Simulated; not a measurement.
CH3FGa2Si: results and run times by method

CH3FGa2Si has 8 atoms, and is taken here as neutral and with spin multiplicity 1. A run at the r²SCAN-D4/def2-SVP level (125 basis functions) needed 1.7 s, on 2 threads of an Intel Xeon Platinum 8488C (Sapphire Rapids). Every run below took under ten seconds.

Neighbour distances include: Ga–Si 2.46 Å, Ga–F 1.91 Å, Ga–C 2.28 Å, Si–C 1.74 Å. Single points, run with an electronic-structure code. Hardware for each run: 2 threads of an Intel Xeon Platinum 8488C (Sapphire Rapids).

Method     Basis                     Energy (hartree)  HOMO–LUMO gap (eV)  Wall time  Notes
r²SCAN-D4  def2-SVP (125 functions)  −4278.11898       2.14                1.7 s      no search from other starts
HF         STO-3G (58 functions)     −4224.35684       –                   3.3 s

No ratio is drawn from the two times, since the runs differ in settings.

The r²SCAN-D4/def2-SVP run was launched with:
    dft run input.yaml --threads 2 --pin off --max-ram 4350MiB --events-out events.jsonl --progress --plain --runs-dir runs

Times are wall-clock times, each measured once on a host shared with other jobs, which makes it rough. The program was a development build of December 2026, and later builds may differ in speed. Unless noted, its times include a search for a lower state from other starts. Results belong to these settings; their convergence is not shown here.
